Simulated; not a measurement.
# CH12N2Si3 at 2 levels of theory: results, times and hardware

CH12N2Si3 (SMILES [SiH3]NC[SiH2]N[SiH3]) has 18 atoms, and is taken here as neutral and with spin multiplicity 1. A run at the r²SCAN-D4/def2-SVP level (156 basis functions) finished in 2.3 s, on 4 threads of an Arm Neoverse V1. Every run below took under ten seconds.

Neighbour distances include: Si–N 1.71 to 1.74 Å, Si–C 1.90 Å, C–N 1.45 Å, Si–H 1.46 to 1.47 Å. Single points, run with an electronic-structure code. Each one ran with 4 threads of an Arm Neoverse V1.
- r²SCAN-D4 (def2-SVP, 156 functions; no search from other starts): 2.3 s; energy −1022.78959 hartree
- HF (STO-3G, 54 functions): 0.22 s; energy −1008.73948 hartree

No cost ratio is given, since the runs differ in settings.

The r²SCAN-D4/def2-SVP run was launched with `dft run input.yaml --threads 4 --pin off --max-ram 7830MiB --events-out events.jsonl --progress --plain --runs-dir runs`.

Each time is the wall time of a single run on a host shared with other jobs, which makes it rough. The times of the program are those of a development build of December 2026. Unless noted, its times include a search for a lower state from other starts. The results hold for the settings shown, and need not be converged.
